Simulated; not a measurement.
# How long does PBE0 take for SnSi4N2H12?

SnSi4N2H12 has 19 atoms, and is taken here as neutral and with spin multiplicity 3, which need not be its ground state. A run at the PBE0-D4/def2-TZVP level (332 basis functions) needed 24 s, on 4 threads of an Intel Xeon at 2.7 GHz.

Neighbour distances: Sn–N 2.08 to 2.13 Å, Si–N 1.74 to 1.76 Å, Si–H 1.49 to 1.50 Å. Single points, run with an electronic-structure code. Settings: def2-TZVP (332 functions); unrestricted; no search from other starts; core potential. Hardware for each run: 4 threads of an Intel Xeon at 2.7 GHz.

| Method | Energy (hartree) | Wall time | Notes |
| --- | --- | --- | --- |
| PBE-D4 | −1488.34479 | 13 s | started from an earlier run |
| r²SCAN-D4 | −1489.00268 | 22 s | started from an earlier run |
| PBE0-D4 | −1488.47823 | 24 s |  |

No ratio to PBE-D4 is drawn for r²SCAN-D4 or PBE0-D4, because of different settings or a start from an earlier run.

The PBE0-D4 run was launched with `dft run in.yaml --threads 4 --pin off --events-out ev --progress --plain --max-ram 4787MiB`.

Times are wall-clock times, each measured once on a shared host, where other jobs can slow it. The program was a development build of December 2026, and later builds may differ in speed. Results belong to these settings; their convergence is not shown here.
